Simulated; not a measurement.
# Timings for CH2AlBSb: HF and r²SCAN

CH2AlBSb (SMILES [B]1=[CH][Sb][AlH]1) has 6 atoms, and is taken here as neutral and with spin multiplicity 2. A run at the r²SCAN-D4/def2-SVP level (82 basis functions) needed 12 s, on 1 thread of an AMD EPYC (Zen 3).

Neighbour distances include: Al–Sb 2.64 Å, C–Sb 2.19 Å, Al–B 1.99 Å, B–C 1.40 Å. Single points, computed with an electronic-structure code. Settings: unrestricted. Hardware for each run: 1 thread of an AMD EPYC (Zen 3).
- r²SCAN-D4 (def2-SVP, 82 functions; no search from other starts; core potential): 12 s; energy −546.64986 hartree
- HF (STO-3G, 48 functions): 15 s; energy −6553.20980 hartree

No cost ratio is given, since the runs differ in settings. ⟨S²⟩ of the unrestricted determinant reaches 1.00, against 0.75 for a pure spin state.

The r²SCAN-D4/def2-SVP run was launched with `dft run input.yaml --threads 1 --pin off --max-ram 2610MiB --events-out events.jsonl --progress --plain --runs-dir runs`.

Times are wall-clock times, each measured once on a host shared with other jobs, which makes it rough. The program was a development build of December 2026, and later builds may differ in speed. Unless noted, its times include a search for a lower state from other starts. The results hold for the settings shown, and need not be converged.
